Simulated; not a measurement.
# What BLYP and CCSD(T) cost for C2H3BrO2

C2H3BrO2 (SMILES BrC1OCO1) has 8 atoms, and is taken here as neutral and with spin multiplicity 1. A run at the CCSD(T)/def2-TZVPP level (214 basis functions) took 54 s, on 4 threads of an Arm Neoverse V1. Every run below took under a minute.

Neighbour distances: C–Br 1.99 Å, C–O 1.39 to 1.42 Å, C–H 1.09 to 1.10 Å. Single points, run with an electronic-structure code. Hardware for each run: 4 threads of an Arm Neoverse V1.

| Method | Basis | Energy (hartree) | Correlation energy (hartree) | HOMO–LUMO gap (eV) | Dipole (D) | Wall time | Notes |
| --- | --- | --- | --- | --- | --- | --- | --- |
| BLYP-D4 | def2-TZVPP (214 functions) | −2802.65109 | – | 5.57 | – | 2.0 s |  |
| revPBE-D4 | def2-TZVPP (214 functions) | −2802.40036 | – | 5.65 | – | 1.9 s |  |
| B97M-V | def2-TZVPP (214 functions) | −2802.15856 | – | 6.30 | – | 9.5 s |  |
| r²SCAN-D4 | def2-TZVPP (214 functions) | −2802.53618 | – | 6.15 | 2.57 | 5.5 s | also forces |
| BHLYP-D4 | def2-TZVPP (214 functions) | −2802.53791 | – | 10.25 | – | 3.2 s |  |
| HSE06-D4 | def2-TZVPP (214 functions) | −2802.11936 | – | 7.22 | – | 3.1 s |  |
| PBE0-D4 | def2-TZVPP (214 functions) | −2802.12578 | – | 8.01 | – | 3.0 s |  |
| PBE-QIDH | def2-TZVPP (214 functions) | −2801.77561 | – | – | – | 6.0 s | 13 frozen orbitals |
| MP2 | def2-QZVPP (407 functions) | −2801.16756 | −1.44176 | – | – | 21 s | 13 frozen orbitals |
| RPA@PBE | def2-TZVPP (214 functions) | −2801.23326 | −1.63300 | – | – | 5.5 s | 13 frozen orbitals |
| CCSD(T) | def2-TZVPP (214 functions) | −2800.79250 | −1.12619 | – | – | 54 s | 13 frozen orbitals |

On like hardware and at like settings, PBE-QIDH/def2-TZVPP took about 3.0 times as long as BLYP-D4/def2-TZVPP, RPA@PBE/def2-TZVPP about 2.8 times and CCSD(T)/def2-TZVPP about 27 times. No ratio to BLYP-D4/def2-TZVPP is drawn for r²SCAN-D4/def2-TZVPP or MP2/def2-QZVPP, since the runs differ in settings.

The CCSD(T)/def2-TZVPP run was launched with `dft run in.yaml --threads 4 --pin off --events-out ev --progress --plain --max-ram 10444MiB`.

Each time is the wall time of a single run on a shared host, where other jobs can slow it. The times of the program are those of a development build of December 2026. Unless noted, its times include a search for a lower state from other starts. Results belong to these settings; their convergence is not shown here.
